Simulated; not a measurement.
# LiSnCl3 at 5 levels of theory: results, times and hardware

The system is a crystal of composition LiSnCl3. A run at the HSE06 level (5 atoms, 4×4×4 k mesh) took 2.2 min, on 4 threads of an Arm Neoverse V2. Every run below took under five minutes.

Cell: 5 atoms, space group R3m, edges of 5.098, 5.102 and 5.108 Å, angles of 87.3°, 26.48 Å³ per atom. Single points with forces and stress, computed with an electronic-structure code. Settings: a 4×4×4 k mesh; no spin polarisation.

| Method | Basis | Gap (eV) | Pressure (GPa) | Largest force (eV/Å) | Wall time | Hardware | Notes |
| --- | --- | --- | --- | --- | --- | --- | --- |
| PBE | PAW, 420 eV | 3.88 | 1.1 | 0.255 | 4.7 s | 4 threads, Arm Neoverse N1 |  |
| r²SCAN | PAW, 500 eV | 4.27 | 0.0 | 0.004 | 12 s | 2 threads, Arm Neoverse V2 |  |
| HSE06 | PAW, 420 eV | 4.84 | 0.3 | 0.058 | 2.2 min | 4 threads, Arm Neoverse V2 | also bands on a path |
| PBE0 | PAW, 420 eV | 5.55 | 0.2 | 0.063 | 2.3 min | 4 threads, Arm Neoverse V2 | also bands on a path and fields on a grid |

No ratio to PBE is drawn for r²SCAN, HSE06 or PBE0, since the runs differ in hardware and settings. From PBE to HSE06 the gap goes from 3.88 to 4.84 eV.

Starting cell: 5 atoms, edges of 5.192, 5.200 and 5.211 Å, angles of 86.7°, 86.7° and 86.8°, 28.00 Å³ per atom. Relaxations of cell and atoms, run with an electronic-structure code. Settings: a 4×4×4 k mesh; no spin polarisation. Hardware for each run: 4 threads of an Arm Neoverse V2.

| Method | Basis | Relaxed volume (Å³/atom) | Gap (eV) | Wall time | Notes |
| --- | --- | --- | --- | --- | --- |
| LDA | PAW, 420 eV | 23.01 | 3.46 | 21 s | also fields on a grid |
| r²SCAN | PAW, 500 eV | 26.48 | 4.27 | 33 s |  |

No cost ratio is given, since the runs differ in settings.

The HSE06 run was launched with `dft run input.yaml --threads 4 --pin off --max-ram 5529MiB --backend cpu --events-out ev --progress --plain --runs-dir out`.

Each time is the wall time of a single run on a host shared with other jobs, which makes it rough. The times of the program are those of a development build of December 2026. Gaps are read on the k mesh, which can miss the band edges. The results hold for the settings shown, and need not be converged.
